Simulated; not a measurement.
# What PBE and r²SCAN cost for Ge2Te3F2

The system is a crystal of composition Ge2Te3F2. A run at the r²SCAN level (7 atoms, 6×6×6 k mesh) took 45 s, on 1 thread of an Intel Xeon 6975P-C (Granite Rapids). Every run below took under a minute.

Cell: 7 atoms, space group P31m, edges of 7.198, 7.198 and 5.809 Å, angles of 90°, 90° and 120°, 37.23 Å³ per atom. Single points, run with an electronic-structure code. Settings: a 6×6×6 k mesh; no spin polarisation. Hardware for each run: 1 thread of an Intel Xeon 6975P-C (Granite Rapids).

| Method | Basis | Gap (eV) | Pressure (GPa) | Largest force (eV/Å) | Wall time | Notes |
| --- | --- | --- | --- | --- | --- | --- |
| PBE | PAW, 420 eV | 1.10 | – | – | 44 s | started from an earlier run; also analysis of states |
| r²SCAN | PAW, 500 eV | 1.44 | −1.4 | 0.659 | 45 s | also forces and stress |

No ratio is drawn from the two times, since the runs differ in settings. The forces show that the atoms are well away from equilibrium.

The r²SCAN run was launched with `dft run input.yaml --threads 1 --pin off --max-ram 2560MiB --backend cpu --events-out ev --progress --plain --runs-dir out`.

Each time is the wall time of a single run on a host shared with other jobs, which makes it rough. The program was a development build of December 2026, and later builds may differ in speed. Gaps are read on the k mesh, which can miss the band edges. Results belong to these settings; their convergence is not shown here.
